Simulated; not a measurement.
# The cost of calculations on ZrWC2

The system is a crystal of composition ZrWC2. A run at the HSE06 level (4 atoms, 9×9×9 k mesh) needed 25 min, on 2 threads of an Arm Neoverse V1.

Cell: 4 atoms, space group R-3m, edges of 5.544 Å, angles of 33.5°, 11.54 Å³ per atom. Single points with forces, stress, bands on a path, DOS, populations and fields on a grid, computed with an electronic-structure code. Settings: plane waves to 420 eV with PAW; no spin polarisation.
- PBE (15×15×15 mesh; also Bader charges): 1.8 min on 1 thread of an Arm Neoverse V1; no gap, pressure 0.0 GPa, largest force 0.000 eV/Å
- HSE06 (9×9×9 mesh): 25 min on 2 threads of an Arm Neoverse V1; no gap, pressure −6.1 GPa, largest force 0.058 eV/Å

No ratio is drawn from the two times, since the runs differ in hardware and settings.

The HSE06 run was launched with `dft run input.yaml --threads 2 --pin off --max-ram 5120MiB --backend cpu --events-out ev --progress --plain --runs-dir out`.

Each time is the wall time of a single run on a shared host, where other jobs can slow it. The program was a development build of December 2026, and later builds may differ in speed. The results hold for the settings shown, and need not be converged.
